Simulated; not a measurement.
# CH3InO: results and run times by method

CH3InO has 6 atoms, and is taken here as neutral and with spin multiplicity 1. A run at the CCSD(T)/def2-TZVPP level (154 basis functions) needed 61 s, on 2 threads of an Intel Xeon at 2.5 GHz.

Neighbour distances: In–C 2.15 Å, C–O 1.29 Å, In–H 1.73 Å, O–H 0.98 Å. Single points, computed with an electronic-structure code. Settings: def2-TZVPP (154 functions); core potential. Each one ran with 2 threads of an Intel Xeon at 2.5 GHz.

| Method | Energy (hartree) | Correlation energy (hartree) | HOMO–LUMO gap (eV) | Wall time | Notes |
| --- | --- | --- | --- | --- | --- |
| PBE-D4 | −305.04262 | – | – | 3.8 s |  |
| r²SCAN-D4 | −305.17578 | – | – | 6.5 s |  |
| B3LYP-D4 | −305.24585 | – | – | 5.5 s |  |
| PBE0-D4 | −305.03753 | – | 3.59 | 5.5 s |  |
| ωB97M-V | −305.07266 | – | – | 13 s |  |
| CCSD(T) | −304.30357 | −0.71516 | – | 61 s | 6 frozen orbitals |

At the same numerical settings on the same kind of machine, r²SCAN-D4 took about 1.7 times as long as PBE-D4, ωB97M-V about 3.5 times and CCSD(T) about 16 times.

The CCSD(T) run was launched with `dft run in.yaml --threads 2 --pin off --events-out ev --progress --plain --max-ram 4352MiB`.

Each time is the wall time of a single run on a shared host, where other jobs can slow it. The times of the program are those of a development build of December 2026. Unless noted, its times include a search for a lower state from other starts. The results hold for the settings shown, and need not be converged.
